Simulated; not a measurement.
# The cost of calculations on La2Zn6Ge3

The system is a crystal of composition La2Zn6Ge3. A relaxation of cell and atoms at the r²SCAN level (11 atoms, 5×5×8 k mesh) took 92 s, on 4 threads of an Intel Xeon Platinum 8488C (Sapphire Rapids). Every run below took under five minutes.

Starting cell: 11 atoms, space group P-62m, edges of 7.709, 7.709 and 4.150 Å, angles of 90°, 90° and 120°, 19.41 Å³ per atom. Relaxation of cell and atoms, computed with an electronic-structure code. Settings: plane waves to 500 eV with PAW (an earlier set); a 5×5×8 k mesh; no spin polarisation. r²SCAN took 92 s on 4 threads of an Intel Xeon Platinum 8488C (Sapphire Rapids). Result: relaxed volume 19.17 Å³/atom, no gap.

Starting cell: 11 atoms, space group P-62m, edges of 7.772, 7.772 and 4.184 Å, angles of 90°, 90° and 120°, 19.90 Å³ per atom. Relaxation of cell and atoms, run with an electronic-structure code. Further output: DOS, populations and fields on a grid. Settings: plane waves to 420 eV with PAW; a 5×5×8 k mesh; no spin polarisation; started from an earlier run. PBE took 3.7 min on 2 threads of an Arm Neoverse V1. Result: relaxed volume 19.63 Å³/atom, no gap.

The r²SCAN run was launched with `dft run input.yaml --threads 4 --pin off --max-ram 10240MiB --backend cpu --events-out ev --progress --plain --runs-dir out`.

Times are wall-clock times, each measured once on a host shared with other jobs, which makes it rough. The times of the program are those of a development build of December 2026. The results hold for the settings shown, and need not be converged.
